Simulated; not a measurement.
# Ga2C3N6: results and run times by method

The system is a periodic cell of composition Ga2C3N6. A run at the r²SCAN level (22 atoms, 6×6×6 k mesh) finished in 86 s, on 1 thread of an AMD EPYC 7R13 (Zen 3). Every run below took under five minutes.

Cell: 22 atoms, space group R-3c, edges of 9.897 Å, angles of 33.4°, 11.89 Å³ per atom. Single points with forces, stress, populations and field gradients, computed with an electronic-structure code. Settings: a 6×6×6 k mesh; no spin polarisation. Each run used 1 thread of an AMD EPYC 7R13 (Zen 3).

| Method | Basis | Gap (eV) | Pressure (GPa) | Largest force (eV/Å) | Wall time |
| --- | --- | --- | --- | --- | --- |
| PBE | PAW, 420 eV | 1.89 | −0.1 | 0.082 | 46 s |
| r²SCAN | PAW, 500 eV | 2.24 | −5.4 | 0.485 | 86 s |

No cost ratio is given, since the runs differ in settings.

The r²SCAN run was launched with `dft run input.yaml --threads 1 --pin off --max-ram 2560MiB --backend cpu --events-out ev --progress --plain --runs-dir out`.

Times are wall-clock times, each measured once on a host shared with other jobs, which makes it rough. The program was a development build of December 2026, and later builds may differ in speed. Gaps are read on the k mesh, which can miss the band edges. The results hold for the settings shown, and need not be converged.
